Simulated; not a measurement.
# Ba3Cd2Sb4 at 3 levels of theory: results, times and hardware

The system is a crystal of composition Ba3Cd2Sb4. A run at the HSE06 level (9 atoms, 4×4×2 k mesh) needed 3.8 min, on one NVIDIA H100 GPU and 2 threads of an AMD EPYC 7R13 (Zen 3). Every run below took under five minutes.

Cell: 9 atoms, space group C2/m, edges of 9.372, 9.372 and 7.792 Å, angles of 111.5°, 111.5° and 30.3°, 35.52 Å³ per atom. Single points with forces and stress, run with an electronic-structure code. Settings: no spin polarisation.
- PBE (plane waves to 420 eV with PAW; 6×6×4 mesh; also bands on a path): 49 s on 2 threads of an AMD EPYC 7R13 (Zen 3); no gap, pressure 0.4 GPa, largest force 0.162 eV/Å
- r²SCAN (plane waves to 500 eV with PAW; 4×4×4 mesh): 47 s on 2 threads of an Arm Neoverse V1; gap 0.12 eV, pressure 0.0 GPa, largest force 0.037 eV/Å
- HSE06 (plane waves to 420 eV with PAW; 4×4×2 mesh; also bands on a path): 3.8 min on one NVIDIA H100 GPU and 2 threads of an AMD EPYC 7R13 (Zen 3); gap 0.06 eV, pressure −0.2 GPa, largest force 0.057 eV/Å

No ratio to PBE is drawn for r²SCAN or HSE06, since the runs differ in hardware and settings.

Starting cell: 9 atoms, space group C2/m, edges of 9.373, 9.373 and 7.814 Å, angles of 111.3°, 111.3° and 30.4°, 35.78 Å³ per atom. Relaxation of cell and atoms, computed with an electronic-structure code. Settings: plane waves to 500 eV with PAW; a 6×6×4 k mesh; no spin polarisation. r²SCAN took 4.1 min on 2 threads of an AMD EPYC 7R13 (Zen 3). Result: relaxed volume 35.52 Å³/atom, gap 0.10 eV.

The r²SCAN (relaxation) run was launched with `dft run input.yaml --threads 2 --pin off --max-ram 29491MiB --backend cpu --events-out ev --progress --plain --runs-dir out`.

Each time is the wall time of a single run on a shared host, where other jobs can slow it. Other jobs may have used the GPU too. The program was a development build of December 2026, and later builds may differ in speed. Gaps are read on the k mesh, which can miss the band edges. The results hold for the settings shown, and need not be converged.
